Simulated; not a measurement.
# Timings for NiAl3: PBE, r²SCAN and more

The system is a crystal of composition NiAl3. A relaxation of cell and atoms at the r²SCAN level (16 atoms, 6×6×8 k mesh) finished in 2.8 min, on 8 threads of an Intel Xeon Platinum 8259CL (Cascade Lake).

Starting cell: 16 atoms, space group Pnma, edges of 6.641, 7.385 and 4.804 Å, angles of 90°, 14.72 Å³ per atom. Relaxations of cell and atoms, run with an electronic-structure code. Settings: a 6×6×8 k mesh; no spin polarisation. Hardware for each run: 8 threads of an Intel Xeon Platinum 8259CL (Cascade Lake).
- PBE-D3(BJ) (plane waves to 420 eV with PAW): 96 s; relaxed volume 14.20 Å³/atom, no gap
- PBEsol (plane waves to 420 eV with PAW): 87 s; relaxed volume 14.35 Å³/atom, no gap
- r²SCAN (plane waves to 500 eV with PAW): 2.8 min; relaxed volume 14.32 Å³/atom, no gap

No ratio to PBE-D3(BJ) is drawn for r²SCAN, since the runs differ in settings.

The r²SCAN run was launched with `dft run input.yaml --threads 8 --pin off --max-ram 22528MiB --backend cpu --events-out ev --progress --plain --runs-dir out`.

Times are wall-clock times, each measured once on a shared host, where other jobs can slow it. The program was a development build of December 2026, and later builds may differ in speed. Results belong to these settings; their convergence is not shown here.
